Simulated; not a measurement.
# What r²SCAN and CCSD(T) cost for C2H2BNa

C2H2BNa (SMILES [Na][B]1C=C1) has 6 atoms, and is taken here as neutral and with spin multiplicity 1. A run at the CCSD(T)/def2-TZVPP level (153 basis functions) took 50 s, on 1 thread of an Arm Neoverse V2. Every run below took under a minute.

Neighbour distances: Na–B 2.25 Å, C–C 1.34 Å, B–C 1.51 Å, C–H 1.08 Å. Single points, computed with an electronic-structure code. Each one ran with 1 thread of an Arm Neoverse V2.
- r²SCAN-D4 (def2-SVP, 67 functions; no search from other starts): 2.1 s; energy −264.22167 hartree
- HF (STO-3G, 26 functions): 0.10 s; energy −260.05104 hartree

No ratio is drawn from the two times, since the runs differ in settings.

Another geometry was used too. Neighbour distances: Na–B 2.42 Å, C–C 1.34 Å, B–C 1.50 Å, C–H 1.09 Å. Single point, run with an electronic-structure code. Settings: def2-TZVPP (153 functions). CCSD(T) (4 frozen orbitals) took 50 s on 1 thread of an Arm Neoverse V2. Result: energy −263.99730 hartree, correlation energy −0.62291 hartree.

The CCSD(T)/def2-TZVPP run was launched with `dft run input.yaml --threads 1 --pin off --max-ram 2610MiB --events-out events.jsonl --progress --plain --runs-dir runs`.

Times are wall-clock times, each measured once on a host shared with other jobs, which makes it rough. The times of the program are those of a development build of December 2026. Unless noted, its times include a search for a lower state from other starts. Results belong to these settings; their convergence is not shown here.
